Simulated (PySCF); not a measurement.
# Timings for LaCl2: revPBE and ωB97X

LaCl2 has 3 atoms, and is taken here as neutral and with spin multiplicity 1. A run at the ωB97X level (67 basis functions) finished in 2.2 s in PySCF, on 2 threads of an Arm Neoverse V2, building on an earlier run. Every run below took under ten seconds.

Neighbour distances: La–Cl 2.70 Å. Single points with forces, computed with PySCF 2.14.0. Settings: La lcecp-0-SVP with ECP47, Cl def2-SVP (67 functions); density fitting; one f electron in the core, outside the multiplicity; started from an earlier run. Each one ran with 2 threads of an Arm Neoverse V2.

| Method | Energy (hartree) | HOMO–LUMO gap (eV) | Dipole (D) | Wall time |
| --- | --- | --- | --- | --- |
| revPBE | −946.23582 | 3.61 | 6.31 | 1.8 s |
| ωB97X | −946.37688 | 9.34 | 7.01 | 2.2 s |

No ratio is drawn from the two times, because of a start from an earlier run.

The ωB97X run was launched with `OMP_NUM_THREADS=2 python run.py`.

Each time is the wall time of a single run on a shared host, where other jobs can slow it. The results hold for the settings shown, and need not be converged.
